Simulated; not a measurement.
# The cost of calculations on PH3O2

PH3O2 has 6 atoms, and is taken here with a charge of +1 and with spin multiplicity 2. A run at the CCSDT(Q)/STO-3G level (22 basis functions) needed 2.9 s, on 1 thread of an Arm Neoverse V1. Every run below took under a minute.

Neighbour distances: P–O 1.45 to 1.60 Å, P–H 1.39 Å, O–H 0.96 Å. Single points, computed with an electronic-structure code. Settings: STO-3G (22 functions); unrestricted. Each run used 1 thread of an Arm Neoverse V1.

| Method | Energy (hartree) | Correlation energy (hartree) | Wall time | Notes |
| --- | --- | --- | --- | --- |
| PBE | −486.90311 | – | 6.3 s |  |
| revPBE | −487.13160 | – | 6.0 s |  |
| r²SCAN | −487.16614 | – | 14 s |  |
| HF | −486.00615 | – | 0.34 s |  |
| HSE06 | −486.95884 | – | 4.5 s |  |
| PBE0 | −486.97106 | – | 3.9 s |  |
| ωB97M-V | −487.26026 | – | 46 s |  |
| B2PLYP | −486.88695 | – | 5.1 s | 7 frozen orbitals |
| MP2 | −486.09697 | −0.09083 | 0.38 s | 7 frozen orbitals |
| CCSD(T) | −486.13047 | −0.12432 | 0.62 s | 7 frozen orbitals |
| CCSDT | −486.13131 | −0.12516 | 2.2 s | 7 frozen orbitals |
| CCSDT(Q) | −486.13138 | −0.12523 | 2.9 s | 7 frozen orbitals |

No ratio to PBE is drawn for the higher levels, because of different settings or searches for a lower state. CCSDT(Q) lies 0.91 millihartree below CCSD(T).

The CCSDT(Q) run was launched with `dft run input.yaml --threads 1 --pin off --max-ram 2610MiB --events-out events.jsonl --progress --plain --runs-dir runs`.

Each time is the wall time of a single run on a shared host, where other jobs can slow it. The program was a development build of December 2026, and later builds may differ in speed. Unless noted, its times include a search for a lower state from other starts. Results belong to these settings; their convergence is not shown here.
